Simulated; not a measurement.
# Timings for SnH3O: PBE, CCSD(T) and more

SnH3O (SMILES [OH][SnH2]) has 5 atoms, and is taken here as neutral and with spin multiplicity 4, which need not be its ground state. A run at the CCSD(T)/def2-TZVP level (99 basis functions) took 73 s, on 1 thread of an AMD EPYC 9R45 (Zen 5). Every run below took under five minutes.

Neighbour distances: Sn–O 1.98 Å, Sn–H 1.72 to 1.73 Å, O–H 0.96 Å. Single points, computed with an electronic-structure code. Settings: unrestricted.

| Method | Basis | Energy (hartree) | Correlation energy (hartree) | Wall time | Hardware | Notes |
| --- | --- | --- | --- | --- | --- | --- |
| BLYP | STO-3G (35 functions) | −6040.80305 | – | 3.3 s | 1 thread, Arm Neoverse V2 |  |
| PBE | STO-3G (35 functions) | −6040.28116 | – | 3.3 s | 1 thread, Arm Neoverse V2 |  |
| r²SCAN | STO-3G (35 functions) | −6041.14008 | – | 9.0 s | 1 thread, Arm Neoverse V2 |  |
| HF | STO-3G (35 functions) | −6038.61414 | – | 0.87 s | 1 thread, Arm Neoverse V2 |  |
| B3LYP | STO-3G (35 functions) | −6040.97335 | – | 3.9 s | 1 thread, Arm Neoverse V2 |  |
| CAM-B3LYP | STO-3G (35 functions) | −6041.12941 | – | 4.2 s | 1 thread, Arm Neoverse V2 |  |
| PBE0 | STO-3G (35 functions) | −6040.63194 | – | 3.6 s | 1 thread, Arm Neoverse V2 |  |
| B2PLYP | STO-3G (35 functions) | −6040.39808 | – | 4.2 s | 1 thread, Arm Neoverse V2 | 19 frozen orbitals |
| MP2 | STO-3G (35 functions) | −6038.65601 | −0.04187 | 0.80 s | 1 thread, Arm Neoverse V2 | 19 frozen orbitals |
| RPA@PBE | STO-3G (35 functions) | −6038.71898 | −0.15287 | 4.8 s | 1 thread, Arm Neoverse V2 | 19 frozen orbitals |
| CCSD(T) | STO-3G (35 functions) | −6038.67968 | −0.06554 | 1.2 s | 1 thread, Arm Neoverse V2 | 19 frozen orbitals |
| CCSD(T) | def2-TZVP (99 functions) | −290.31483 | −0.53656 | 73 s | 1 thread, AMD EPYC 9R45 (Zen 5) | 5 frozen orbitals; core potential |
| CCSDT | STO-3G (35 functions) | −6038.67993 | −0.06579 | 3.3 s | 1 thread, Arm Neoverse V2 | 19 frozen orbitals |
| CCSDT(Q) | STO-3G (35 functions) | −6038.67994 | −0.06580 | 3.9 s | 1 thread, Arm Neoverse V2 | 19 frozen orbitals |
| full CI | STO-3G (35 functions) | −6038.67993 | – | 36 s | 1 thread, Arm Neoverse V2 | 19 frozen orbitals |

No ratio to PBE/STO-3G is drawn for the higher levels, because of different hardware or settings or searches for a lower state. CCSDT(Q)/STO-3G lies 0.26 millihartree below CCSD(T)/STO-3G.

The CCSD(T)/def2-TZVP run was launched with `dft run job.yaml --threads 1 --pin off --max-ram 2610MiB --events-out events.jsonl --progress --plain --runs-dir runs`.

Times are wall-clock times, each measured once on a shared host, where other jobs can slow it. The program was a development build of December 2026, and later builds may differ in speed. Unless noted, its times include a search for a lower state from other starts. Results belong to these settings; their convergence is not shown here.
